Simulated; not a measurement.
# The cost of calculations on C2H7AlZn

C2H7AlZn (SMILES [CH3][AlH][Zn][CH3]) has 11 atoms, and is taken here as neutral and with spin multiplicity 1. A run at the CCSD(T)/def2-TZVPP level (266 basis functions) took 49 s, on 4 threads of an AMD EPYC 9R45 (Zen 5). Every run below took under a minute.

Neighbour distances include: Zn–Al 2.51 Å, Zn–C 1.97 Å, Al–C 1.96 Å, Al–H 1.60 Å. Single points, run with an electronic-structure code. Each run used 4 threads of an AMD EPYC 9R45 (Zen 5).

| Method | Basis | Energy (hartree) | Correlation energy (hartree) | HOMO–LUMO gap (eV) | Dipole (D) | Wall time | Notes |
| --- | --- | --- | --- | --- | --- | --- | --- |
| LDA | def2-TZVPP (266 functions) | −2097.54433 | – | 2.51 | – | 0.60 s |  |
| BLYP-D4 | def2-TZVPP (266 functions) | −2102.32779 | – | 2.53 | – | 0.90 s |  |
| B97M-V | def2-TZVPP (266 functions) | −2101.86685 | – | 2.85 | – | 2.8 s |  |
| r²SCAN-D4 | def2-TZVPP (266 functions) | −2102.18237 | – | 2.96 | 0.62 | 1.6 s | also forces |
| CAM-B3LYP-D4 | def2-TZVPP (266 functions) | −2102.34833 | – | 6.38 | – | 1.4 s |  |
| HSE06-D4 | def2-TZVPP (266 functions) | −2101.80098 | – | 3.51 | – | 1.5 s |  |
| PBE0-D4 | def2-TZVPP (266 functions) | −2101.81462 | – | 4.26 | – | 1.4 s |  |
| PBE-QIDH | def2-TZVPP (266 functions) | −2101.46095 | – | – | – | 2.1 s | 16 frozen orbitals |
| MP2 | def2-QZVPP (494 functions) | −2100.62008 | −1.01641 | – | – | 8.0 s | 16 frozen orbitals |
| RPA@PBE | def2-TZVPP (266 functions) | −2100.91602 | −1.43325 | – | – | 1.9 s | 16 frozen orbitals |
| CCSD(T) | def2-TZVPP (266 functions) | −2100.53226 | −0.98050 | – | – | 49 s | 16 frozen orbitals |

At the same numerical settings on the same kind of machine, PBE-QIDH/def2-TZVPP took about 0.77 times as long as B97M-V/def2-TZVPP, RPA@PBE/def2-TZVPP about 0.68 times and CCSD(T)/def2-TZVPP about 18 times. A ratio under one can come from fewer iterations or a quieter host. No ratio to B97M-V/def2-TZVPP is drawn for MP2/def2-QZVPP, since the runs differ in settings.

The CCSD(T)/def2-TZVPP run was launched with `dft run in.yaml --threads 4 --pin off --events-out ev --progress --plain --max-ram 10444MiB`.

Each time is the wall time of a single run on a host shared with other jobs, which makes it rough. The program was a development build of December 2026, and later builds may differ in speed. Unless noted, its times include a search for a lower state from other starts. Results belong to these settings; their convergence is not shown here.
